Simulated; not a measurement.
# CH4OSiZn at 11 levels of theory: results, times and hardware

CH4OSiZn has 8 atoms, and is taken here as neutral and with spin multiplicity 1. A run at the CCSD(T)/def2-TZVPP level (224 basis functions) took 29 s, on 4 threads of an AMD EPYC 9R45 (Zen 5).

Neighbour distances include: Zn–Si 2.49 Å, Zn–O 1.89 Å, Zn–C 2.01 Å, Si–O 1.64 Å. Single points, computed with an electronic-structure code. Each one ran with 4 threads of an AMD EPYC 9R45 (Zen 5).

| Method | Basis | Energy (hartree) | Correlation energy (hartree) | HOMO–LUMO gap (eV) | Dipole (D) | Wall time | Notes |
| --- | --- | --- | --- | --- | --- | --- | --- |
| LDA | def2-TZVPP (224 functions) | −2179.72301 | – | 2.42 | – | 0.60 s |  |
| BLYP-D4 | def2-TZVPP (224 functions) | −2184.75376 | – | 2.33 | – | 0.95 s |  |
| B97M-V | def2-TZVPP (224 functions) | −2184.23719 | – | 2.58 | – | 3.0 s |  |
| r²SCAN-D4 | def2-TZVPP (224 functions) | −2184.58999 | – | 2.76 | 3.51 | 1.8 s | also forces |
| HSE06-D4 | def2-TZVPP (224 functions) | −2184.17611 | – | 3.55 | – | 1.4 s |  |
| PBE0-D4 | def2-TZVPP (224 functions) | −2184.19010 | – | 4.31 | – | 1.2 s |  |
| r²SCAN0-D4 | def2-TZVPP (224 functions) | −2184.52914 | – | 4.55 | – | 1.9 s |  |
| B2PLYP | def2-TZVPP (224 functions) | −2184.20433 | – | – | – | 2.4 s | 16 frozen orbitals |
| MP2 | def2-QZVPP (404 functions) | −2183.02345 | −1.11732 | – | – | 7.5 s | 16 frozen orbitals |
| RPA@PBE | def2-TZVPP (224 functions) | −2183.28261 | −1.51581 | – | – | 1.8 s | 16 frozen orbitals |
| CCSD(T) | def2-TZVPP (224 functions) | −2182.90463 | −1.05569 | – | – | 29 s | 16 frozen orbitals |

With matching settings and hardware, B2PLYP/def2-TZVPP took about 0.81 times as long as B97M-V/def2-TZVPP, RPA@PBE/def2-TZVPP about 0.61 times and CCSD(T)/def2-TZVPP about 9.8 times. A ratio under one can come from fewer iterations or a quieter host. No ratio to B97M-V/def2-TZVPP is drawn for MP2/def2-QZVPP, since the runs differ in settings.

The CCSD(T)/def2-TZVPP run was launched with `dft run in.yaml --threads 4 --pin off --events-out ev --progress --plain --max-ram 10444MiB`.

Each time is the wall time of a single run on a shared host, where other jobs can slow it. The times of the program are those of a development build of December 2026. Unless noted, its times include a search for a lower state from other starts. Results belong to these settings; their convergence is not shown here.
